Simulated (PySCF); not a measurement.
# How long does PBE0 take for C7H10B?

C7H10B (SMILES C[b-]1ccccc1C) has 18 atoms, and is taken here with a charge of −1 and with spin multiplicity 1. A TDDFT calculation at the PBE0/def2-SVPD level (240 basis functions) needed 33 s in PySCF, on 1 thread of an Arm Neoverse V2.

Neighbour distances: C–C 1.38 to 1.51 Å, B–C 1.50 to 1.62 Å, C–H 1.09 to 1.10 Å. TDDFT calculations with polarisability, run with PySCF 2.14.0 (with in-house routines). Settings: density fitting. Each one ran with 1 thread of an Arm Neoverse V2.

| Method | Basis | Lowest singlet excitation (eV) | HOMO–LUMO gap (eV) | Wall time | Notes |
| --- | --- | --- | --- | --- | --- |
| revPBE | pcseg-1 (162 functions) | 4.26 | 4.01 | 23 s | 1 singlet and 5 triplets; Tamm–Dancoff |
| PBE0 | def2-SVPD (240 functions) | 3.62 | 4.55 | 33 s | 6 singlets and 2 triplets |

No ratio is drawn from the two times, since the runs differ in settings.

Each time is the wall time of a single run on a shared host, where other jobs can slow it. The results hold for the settings shown, and need not be converged.
